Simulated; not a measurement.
# BGeSiH2: results and run times by method

BGeSiH2 has 5 atoms, and is taken here as neutral and with spin multiplicity 2. A run at the CCSD(T)/def2-SVP level (74 basis functions) finished in 17 s, on 1 thread of an Intel Xeon Platinum 8488C (Sapphire Rapids). Every run below took under a minute.

Neighbour distances include: Ge–Si 2.60 Å, B–Ge 2.05 Å, B–Si 1.93 Å, Ge–H 1.84 Å. Single points, computed with an electronic-structure code. Settings: unrestricted. Hardware for each run: 1 thread of an Intel Xeon Platinum 8488C (Sapphire Rapids).

| Method | Basis | Energy (hartree) | Correlation energy (hartree) | Dipole (D) | Wall time | Notes |
| --- | --- | --- | --- | --- | --- | --- |
| PBE0 | def2-TZVPD (152 functions) | −2392.05712 | – | 0.80 | 15 s | also forces |
| MP2 | def2-TZVPP (149 functions) | −2390.50348 | −0.44262 | – | 33 s | 15 frozen orbitals |
| CCSD(T) | def2-SVP (74 functions) | −2390.10153 | −0.43485 | – | 17 s | 15 frozen orbitals |

No ratio to PBE0/def2-TZVPD is drawn for MP2/def2-TZVPP or CCSD(T)/def2-SVP, since the runs differ in settings.

The CCSD(T)/def2-SVP run was launched with `dft run input.yaml --threads 1 --pin off --max-ram 2610MiB --events-out events.jsonl --progress --plain --runs-dir runs`.

Times are wall-clock times, each measured once on a host shared with other jobs, which makes it rough. The times of the program are those of a development build of December 2026. Unless noted, its times include a search for a lower state from other starts. The results hold for the settings shown, and need not be converged.
